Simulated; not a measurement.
# Timings for LiH2: PBE, CCSDT(Q) and more

LiH2 has 3 atoms, and is taken here with a charge of −1 and with spin multiplicity 5, which need not be its ground state. A run at the CCSDT(Q)/aug-cc-pVTZ level (92 basis functions) needed 70 s, on 1 thread of an Arm Neoverse V2. Every run below took under five minutes.

Neighbour distances: Li–H 1.99 Å. Single points, run with an electronic-structure code. Hardware for each run: 1 thread of an Arm Neoverse V2.

| Method | Basis | Energy (hartree) | Correlation energy (hartree) | Wall time | Notes |
| --- | --- | --- | --- | --- | --- |
| PBE | aug-cc-pVTZ (92 functions) | −8.26824 | – | 11 s | unrestricted |
| r²SCAN | aug-cc-pVTZ (92 functions) | −8.28705 | – | 17 s | unrestricted; also forces |
| HF | aug-cc-pVTZ (92 functions) | −8.20926 | – | 1.3 s | unrestricted |
| B3LYP | aug-cc-pVTZ (92 functions) | −8.29229 | – | 11 s | unrestricted |
| r²SCANh | aug-cc-pVTZ (92 functions) | −8.28558 | – | 15 s | unrestricted |
| ωB97X-V | aug-cc-pVTZ (92 functions) | −8.26685 | – | 19 s | unrestricted |
| B2PLYP | aug-cc-pVTZ (92 functions) | −8.25460 | – | 28 s | 1 frozen orbital; unrestricted |
| RPA@PBE | aug-cc-pVTZ (92 functions) | −8.29149 | −0.08739 | 19 s | 1 frozen orbital; unrestricted |
| CCSD(T) | aug-cc-pVTZ (92 functions) | −8.22856 | −0.01930 | 25 s | 1 frozen orbital; unrestricted; also forces |
| CCSDT | aug-cc-pVDZ (41 functions) | −8.22192 | −0.01815 | 40 s | no frozen orbitals; restricted open-shell; no search from other starts; also forces |
| CCSDT(Q) | aug-cc-pVTZ (92 functions) | −8.22879 | −0.01953 | 70 s | 1 frozen orbital; unrestricted |

No ratio to PBE/aug-cc-pVTZ is drawn for the higher levels, because of different settings or searches for a lower state. The highest filled level lies above zero in at least one run, where the extra charge is then held only by the finite basis. CCSDT(Q)/aug-cc-pVTZ lies 0.23 millihartree below CCSD(T)/aug-cc-pVTZ.

The CCSDT(Q)/aug-cc-pVTZ run was launched with `dft run in.yaml --threads 1 --pin off --events-out ev --progress --plain --max-ram 2393MiB`.

Times are wall-clock times, each measured once on a shared host, where other jobs can slow it. The times of the program are those of a development build of December 2026. Unless noted, its times include a search for a lower state from other starts. Results belong to these settings; their convergence is not shown here.
